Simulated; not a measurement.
C6H3F3NO: results and run times by method

C6H3F3NO (SMILES Fc1cccc(F)c1F.N#[O+]) has 14 atoms, and is taken here with a charge of +1 and with spin multiplicity 1. A geometry optimisation at the PBE0-D4/def2-TZVP level (359 basis functions) finished in 9.6 min, on 4 threads of an Intel Xeon at 2.7 GHz. Every run below took under ten minutes.

Neighbour distances at the start: C–F 1.31 to 1.32 Å, N–O 1.12 Å, C–C 1.40 to 1.43 Å, C–H 1.10 Å. No bond of normal length joins C6H3F3 and NO, which come within 2.40 Å. Geometry optimisations, run with an electronic-structure code. Each one ran with 4 threads of an Intel Xeon at 2.7 GHz.

Method   Basis                      Energy (hartree)  Wall time
PBE-D4   def2-SVP (169 functions)   −658.38895        34 s
HF       6-31G* (171 functions)     −656.16736        4.4 min
PBE0-D4  def2-TZVP (359 functions)  −659.13128        9.6 min

No ratio to PBE-D4/def2-SVP is drawn for PBE0-D4/def2-TZVP, since the runs differ in settings.

The PBE0-D4/def2-TZVP run was launched with:
    dft run input.yaml --threads 4 --pin off --max-ram 10240MiB --backend cpu --events-out ev --progress --plain --runs-dir out

Each time is the wall time of a single run on a shared host, where other jobs can slow it. The times of the program are those of a development build of December 2026. Unless noted, its times include a search for a lower state from other starts. The results hold for the settings shown, and need not be converged.
